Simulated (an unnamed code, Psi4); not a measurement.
# SiN2H5OF at 2 levels of theory: results, times and hardware

SiN2H5OF has 10 atoms, and is taken here with a charge of +1 and with spin multiplicity 2. A run at the PBE0/def2-TZVPD level (242 basis functions) needed 31 s in the unnamed code, on 1 thread of an Intel Xeon 6975P-C (Granite Rapids).

Neighbour distances include: Si–F 1.62 Å, Si–O 1.66 Å, Si–N 1.70 to 1.71 Å, O–H 0.97 Å. Single point, run with the unnamed code. Settings: def2-TZVPD (242 functions); unrestricted. PBE0 took 31 s on 1 thread of an Intel Xeon 6975P-C (Granite Rapids). Result: energy −576.62645 hartree.

Another geometry was used too. Neighbour distances include: Si–F 1.64 Å, Si–O 1.66 Å, Si–N 1.69 to 1.70 Å, O–H 0.96 Å. Single point, computed with Psi4 1.11. Settings: def2-SVPD (150 functions); unrestricted; density fitting; CAM-B3LYP. Result: energy −576.52117 hartree.

The PBE0/def2-TZVPD run was launched with `dft run input.yaml --threads 1 --pin off --max-ram 2610MiB --events-out events.jsonl --progress --plain --runs-dir runs`.

Times are wall-clock times, each measured once on a host shared with other jobs, which makes it rough. The unnamed code was a development build of December 2026, and later builds may differ in speed. Unless noted, its times include a search for a lower state from other starts. Results belong to these settings; their convergence is not shown here.
